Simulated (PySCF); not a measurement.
Timings for C5H13BS: KT2 and PBE0

C5H13BS (SMILES CCB(CC)SC) has 20 atoms, and is taken here as neutral and with spin multiplicity 1. An NMR calculation at the PBE0/pcSseg-1 level (191 basis functions) finished in 2.3 min in PySCF, on 1 thread of an Intel Xeon at 2.5 GHz.

Neighbour distances include: C–S 1.81 Å, B–S 1.79 Å, C–C 1.52 to 1.53 Å, B–C 1.58 Å. NMR calculations, run with PySCF 2.14.0 (with in-house routines). Settings: pcSseg-1 (191 functions); density fitting. Each one ran with 1 thread of an Intel Xeon at 2.5 GHz.

Method  Mean C shielding (ppm)  Mean H shielding (ppm)  HOMO–LUMO gap (eV)  Wall time  Notes
KT2     167.5                   29.84                   5.00                1.9 min
PBE0    169.5                   29.97                   7.04                2.3 min    also field gradients and fields on a grid

No cost ratio is given, since the runs differ in settings.

Each time is the wall time of a single run on a host shared with other jobs, which makes it rough. The results hold for the settings shown, and need not be converged.
